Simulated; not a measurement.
# HSBr at 14 levels of theory: results, times and hardware

HSBr has 3 atoms, and is taken here as neutral and with spin multiplicity 3, which need not be its ground state. A run at the CCSDT(Q)/cc-pVTZ level (91 basis functions) finished in 18 s, on one NVIDIA H100 GPU and 2 threads of an AMD EPYC 7R13 (Zen 3). Every run below took under a minute.

Neighbour distances: Br–H 1.54 Å. No bond of normal length joins HBr and S, which come within 2.07 Å. The geometry need not be a minimum. Single points, run with an electronic-structure code.

| Method | Basis | Energy (hartree) | Correlation energy (hartree) | Wall time | Hardware | Notes |
| --- | --- | --- | --- | --- | --- | --- |
| PBE | cc-pVTZ (91 functions) | −2972.36422 | – | 11 s | 1 thread, AMD EPYC 7R13 (Zen 3) | unrestricted |
| B97M-V | cc-pVTZ (91 functions) | −2972.35192 | – | 38 s | 1 thread, AMD EPYC 7R13 (Zen 3) | unrestricted |
| r²SCAN | cc-pVTZ (91 functions) | −2972.87933 | – | 22 s | 1 thread, AMD EPYC 7R13 (Zen 3) | unrestricted |
| HF | cc-pVTZ (91 functions) | −2970.54627 | – | 5.5 s | 1 thread, AMD EPYC 7R13 (Zen 3) | unrestricted |
| B3LYP | cc-pVTZ (91 functions) | −2972.97403 | – | 5.5 s | 1 thread, AMD EPYC 7R13 (Zen 3) | unrestricted |
| PBE0 | cc-pVTZ (91 functions) | −2972.48614 | – | 4.8 s | 1 thread, AMD EPYC 7R13 (Zen 3) | unrestricted |
| ωB97M-V | cc-pVTZ (91 functions) | −2972.75038 | – | 16 s | 1 thread, AMD EPYC 7R13 (Zen 3) | unrestricted |
| B2PLYP | cc-pVTZ (91 functions) | −2972.38019 | – | 8.5 s | 1 thread, AMD EPYC 7R13 (Zen 3) | 19 frozen orbitals; unrestricted |
| MP2 | aug-cc-pVDZ (72 functions) | −2970.69505 | −0.23238 | 12 s | 1 thread, Intel Xeon Platinum 8488C (Sapphire Rapids) | 19 frozen orbitals; unrestricted; also forces |
| RPA@PBE | cc-pVTZ (91 functions) | −2971.05912 | −0.55432 | 17 s | 1 thread, AMD EPYC 7R13 (Zen 3) | 19 frozen orbitals; unrestricted |
| SC-NEVPT2(4,4) | cc-pVTZ (91 functions) | −2970.84569 | – | 2.6 s | 1 × NVIDIA H100 + 2 threads, AMD EPYC 7R13 (Zen 3) | frozen core; restricted open-shell |
| CCSD(T) | cc-pVTZ (91 functions) | −2970.89673 | −0.35045 | 40 s | 1 thread, AMD EPYC 7R13 (Zen 3) | 19 frozen orbitals; unrestricted |
| CCSDT | cc-pVDZ (50 functions) | −2970.70919 | −0.25280 | 28 s | 1 thread, Intel Xeon Platinum 8488C (Sapphire Rapids) | 19 frozen orbitals; unrestricted |
| CCSDT(Q) | cc-pVTZ (91 functions) | −2970.89849 | −0.35222 | 18 s | 1 × NVIDIA H100 + 2 threads, AMD EPYC 7R13 (Zen 3) | 19 frozen orbitals; unrestricted |

No ratio to PBE/cc-pVTZ is drawn for the higher levels, because of different hardware or settings or searches for a lower state. CCSDT(Q)/cc-pVTZ lies 1.76 millihartree below CCSD(T)/cc-pVTZ. A busy host probably lengthened several of these runs.

The CCSDT(Q)/cc-pVTZ run was launched with `dft run in.yaml --threads 2 --pin off --events-out ev --progress --plain --max-ram 16896MiB --backend cuda --devices 0, --max-vram 18GiB`.

Each time is the wall time of a single run on a host shared with other jobs, which makes it rough. Other jobs may have used the GPU too. The times of the program are those of a development build of December 2026. Unless noted, its times include a search for a lower state from other starts. The results hold for the settings shown, and need not be converged.
